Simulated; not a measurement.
# How long does HSE06 take for MgSi47C48H?

The system is a supercell of composition MgSi47C48H with a charge of −1 per cell. A run at the HSE06 level (97 atoms, 1×1×1 shifted k mesh) finished in 1.9 min, on 8 threads of an Intel Xeon Platinum 8488C (Sapphire Rapids), building on an earlier run.

Cell: 97 atoms, edges of 10.718, 10.718 and 10.129 Å, angles of 90°, 90° and 120°, 10.39 Å³ per atom. Single points with forces, run with an electronic-structure code. Settings: no spin polarisation. Each one ran with 8 threads of an Intel Xeon Platinum 8488C (Sapphire Rapids).

| Method | Basis | k mesh | Gap (eV) | Largest force (eV/Å) | Wall time | Notes |
| --- | --- | --- | --- | --- | --- | --- |
| PBE | PAW (an earlier set), 420 eV | 2×2×2 shifted | 2.36 | 0.039 | 31 s | started from an earlier run; also populations and analysis of states |
| r²SCAN | PAW (an earlier set), 500 eV | 1×1×1 shifted | 2.93 | 0.443 | 13 s |  |
| HSE06 | PAW (an earlier set), 420 eV | 1×1×1 shifted | 3.52 | 0.314 | 1.9 min | started from an earlier run; also populations and analysis of states |

No ratio to PBE is drawn for r²SCAN or HSE06, since the runs differ in settings.

The HSE06 run was launched with `dft run input.yaml --threads 8 --pin off --max-ram 19783MiB --backend cpu --events-out ev --progress --plain --runs-dir out`.

Each time is the wall time of a single run on a host shared with other jobs, which makes it rough. The program was a development build of December 2026, and later builds may differ in speed. Gaps lie between the cell's highest filled and lowest empty level on the k mesh. Results belong to these settings; their convergence is not shown here.
